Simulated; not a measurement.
What PBE and CCSDT(Q) cost for VNH3

VNH3 has 5 atoms, and is taken here with a charge of +1 and with spin multiplicity 7, which need not be its ground state. A run at the CCSDT(Q)/def2-SVP level (60 basis functions) finished in 2.0 min, on 1 thread of an Arm Neoverse V1. Every run below took under five minutes.

Neighbour distances: V–N 2.14 Å, N–H 1.02 Å. Single points, computed with an electronic-structure code. Each run used 1 thread of an Arm Neoverse V1.

Method            Basis                    Energy (hartree)  Correlation energy (hartree)  Wall time  Notes
LDA               def2-SVP (60 functions)  −997.18732        –                             8.5 s      unrestricted
PBE               def2-SVP (60 functions)  −999.52913        –                             19 s       unrestricted
r²SCAN            def2-SVP (60 functions)  −999.77837        –                             49 s       unrestricted; also forces
HF                def2-SVP (60 functions)  −998.47691        –                             2.9 s      unrestricted
B3LYP             def2-SVP (60 functions)  −999.84853        –                             7.0 s      unrestricted
r²SCAN0           def2-SVP (60 functions)  −999.75539        –                             15 s       unrestricted
ωB97M-V           def2-SVP (60 functions)  −999.72857        –                             41 s       unrestricted; also forces
B2PLYP            def2-SVP (60 functions)  −999.49773        –                             11 s       10 frozen orbitals; unrestricted
MP2               STO-3G (26 functions)    −992.35430        −0.04604                      12 s       10 frozen orbitals; restricted open-shell; scalar-relativistic
RPA@PBE           def2-SVP (60 functions)  −998.84261        −0.39560                      19 s       10 frozen orbitals; unrestricted
SC-NEVPT2(12,11)  def2-SVP (60 functions)  −998.65393        –                             22 s       frozen core; restricted open-shell
CCSD(T)           def2-SVP (60 functions)  −998.70061        −0.22371                      45 s       10 frozen orbitals; unrestricted; also forces
CCSDT(Q)          def2-SVP (60 functions)  −998.70154        −0.22463                      2.0 min    10 frozen orbitals; unrestricted

No ratio to PBE/def2-SVP is drawn for the higher levels, because of different settings or searches for a lower state. CCSDT(Q)/def2-SVP lies 0.93 millihartree below CCSD(T)/def2-SVP.

The CCSDT(Q)/def2-SVP run was launched with:
    dft run in.yaml --threads 1 --pin off --events-out ev --progress --plain --max-ram 2393MiB

Times are wall-clock times, each measured once on a host shared with other jobs, which makes it rough. The program was a development build of December 2026, and later builds may differ in speed. Unless noted, its times include a search for a lower state from other starts. The results hold for the settings shown, and need not be converged.
